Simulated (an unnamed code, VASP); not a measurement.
# What PBE and HSE06 cost for ScAgTe2

The system is a crystal of composition ScAgTe2. A run at the HSE06 level (4 atoms, 4×4×4 k mesh) took 30 s in the unnamed code, on 4 threads of an Arm Neoverse V1.

Cell: 4 atoms, space group R-3m, edges of 7.416 Å, angles of 33°, 26.91 Å³ per atom. Single points with forces and stress, computed with the unnamed code. Settings: no spin polarisation.

| Method | Basis | k mesh | Gap (eV) | Pressure (GPa) | Largest force (eV/Å) | Wall time | Hardware | Notes |
| --- | --- | --- | --- | --- | --- | --- | --- | --- |
| PBE | PAW, 420 eV | 8×8×8 | 0.30 | 0.4 | 0.055 | 13 s | 2 threads, Arm Neoverse V1 | also bands on a path and fields on a grid |
| r²SCAN | PAW, 500 eV | 6×6×6 | 0.61 | 0.0 | 0.001 | 21 s | 2 threads, Arm Neoverse N1 |  |
| HSE06 | PAW, 420 eV | 4×4×4 | 1.09 | 0.0 | 0.134 | 30 s | 4 threads, Arm Neoverse V1 |  |

No ratio to PBE is drawn for r²SCAN or HSE06, since the runs differ in hardware and settings.

Starting cell: 4 atoms, space group R-3m, edges of 7.424 Å, angles of 33.1°, 27.09 Å³ per atom. Relaxations of cell and atoms, computed with VASP 6.6.1. Settings: plane waves to 600 eV with PAW (Ag, Sc_sv, Te); a 6×6×6 k mesh; no spin polarisation.

| Method | Relaxed volume (Å³/atom) | Gap (eV) |
| --- | --- | --- |
| PBEsol | 25.58 | 0.10 |
| r²SCAN | 26.94 | 0.62 |

The cell relaxes to 26.94 Å³ per atom with r²SCAN, against 25.58 with PBEsol.

The HSE06 run was launched with `dft run input.yaml --threads 4 --pin off --max-ram 3686MiB --backend cpu --events-out ev --progress --plain --runs-dir out`.

Each time is the wall time of a single run on a host shared with other jobs, which makes it rough. The unnamed code was a development build of December 2026, and later builds may differ in speed. Gaps are read on the k mesh, which can miss the band edges. The results hold for the settings shown, and need not be converged.
